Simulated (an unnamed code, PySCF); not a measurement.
# The cost of calculations on C6H4

C6H4 (SMILES C#CC=CC#C) has 10 atoms, and is taken here as neutral and with spin multiplicity 1. A run at the CCSD(T)/def2-TZVPP level (242 basis functions) needed 35 s in the unnamed code, on 4 threads of an AMD EPYC 9R45 (Zen 5). Every run below took under five minutes.

Neighbour distances: C–C 1.20 to 1.41 Å, C–H 1.06 to 1.09 Å. Single points, run with the unnamed code. Hardware for each run: 4 threads of an AMD EPYC 9R45 (Zen 5).

| Method | Basis | Energy (hartree) | Correlation energy (hartree) | HOMO–LUMO gap (eV) | Dipole (D) | Wall time | Notes |
| --- | --- | --- | --- | --- | --- | --- | --- |
| LDA | def2-TZVPP (242 functions) | −228.81976 | – | 3.32 | – | 0.50 s |  |
| BLYP-D4 | def2-TZVPP (242 functions) | −230.90769 | – | 3.33 | – | 0.75 s |  |
| B97M-V | def2-TZVPP (242 functions) | −230.98028 | – | 3.69 | – | 2.4 s |  |
| r²SCAN-D4 | def2-TZVPP (242 functions) | −230.82793 | – | 3.62 | 0.14 | 1.4 s | also forces |
| CAM-B3LYP-D4 | def2-TZVPP (242 functions) | −230.84099 | – | 7.43 | – | 1.1 s |  |
| HSE06-D4 | def2-TZVPP (242 functions) | −230.67018 | – | 4.40 | – | 1.0 s |  |
| PBE0-D4 | def2-TZVPP (242 functions) | −230.68359 | – | 5.16 | – | 0.95 s |  |
| B2PLYP | def2-TZVPP (242 functions) | −230.76980 | – | – | – | 2.0 s | 6 frozen orbitals |
| MP2 | def2-QZVPP (462 functions) | −230.44803 | −0.96919 | – | – | 7.0 s | 6 frozen orbitals |
| RPA@PBE | def2-TZVPP (242 functions) | −230.86013 | −1.44435 | – | – | 1.7 s | 6 frozen orbitals |
| CCSD(T) | def2-TZVPP (242 functions) | −230.45325 | −0.98369 | – | – | 35 s | 6 frozen orbitals |

On like hardware and at like settings, B2PLYP/def2-TZVPP took about 0.83 times as long as B97M-V/def2-TZVPP, RPA@PBE/def2-TZVPP about 0.72 times and CCSD(T)/def2-TZVPP about 15 times. A ratio under one can come from fewer iterations or a quieter host. No ratio to B97M-V/def2-TZVPP is drawn for PBE0-D4/def2-TZVPP or MP2/def2-QZVPP, because of different settings or a very short run.

Another geometry was used too. Neighbour distances: C–C 1.20 to 1.41 Å, C–H 1.05 to 1.08 Å. Single points, computed with PySCF 2.14.0. Settings: cc-pVDZ (104 functions). Each run used 1 thread of an Intel Xeon at 2.7 GHz.

| Method | Energy (hartree) | Correlation energy (hartree) | HOMO–LUMO gap (eV) | Dipole (D) | Notes |
| --- | --- | --- | --- | --- | --- |
| PBE | −230.58627 | – | 3.37 | 0.12 |  |
| r²SCAN | −230.74979 | – | 3.65 | 0.12 |  |
| B3LYP | −230.89383 | – | 4.83 | 0.15 |  |
| B2PLYP | −230.64330 | – | – | – | 6 frozen orbitals |
| CCSD(T) | −230.22285 | −0.82377 | – | – | 6 frozen orbitals |

The CCSD(T)/def2-TZVPP run was launched with `dft run in.yaml --threads 4 --pin off --events-out ev --progress --plain --max-ram 10444MiB`.

Each time is the wall time of a single run on a host shared with other jobs, which makes it rough. The times of the unnamed code are those of a development build of December 2026. Unless noted, its times include a search for a lower state from other starts. The results hold for the settings shown, and need not be converged.
